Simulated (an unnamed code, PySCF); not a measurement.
# CH6BNS at 2 levels of theory: results, times and hardware

CH6BNS has 10 atoms, and is taken here with a charge of +1 and with spin multiplicity 2. A run at the r²SCANh/cc-pVDZ level (90 basis functions) needed 4.9 s in the unnamed code, on 2 threads of an Arm Neoverse V1.

Neighbour distances include: B–S 1.82 Å, C–N 1.44 Å, B–N 1.39 Å, S–H 1.34 Å. Single point, computed with the unnamed code. Settings: cc-pVDZ (90 functions); unrestricted. r²SCANh took 4.9 s on 2 threads of an Arm Neoverse V1. Result: energy −519.14828 hartree.

Neighbour distances include: B–S 1.82 Å, C–N 1.44 Å, B–N 1.39 Å, S–H 1.34 Å. Single point, computed with PySCF 2.14.0. Settings: ANO-RCC-VDZP (90 functions); unrestricted; sfX2C; SVWN5. Result: energy −517.92854 hartree.

The r²SCANh/cc-pVDZ run was launched with `dft run in.yaml --threads 2 --pin off --events-out ev --progress --plain --max-ram 4352MiB`.

Each time is the wall time of a single run on a shared host, where other jobs can slow it. The unnamed code was a development build of December 2026, and later builds may differ in speed. Unless noted, its times include a search for a lower state from other starts. The results hold for the settings shown, and need not be converged.
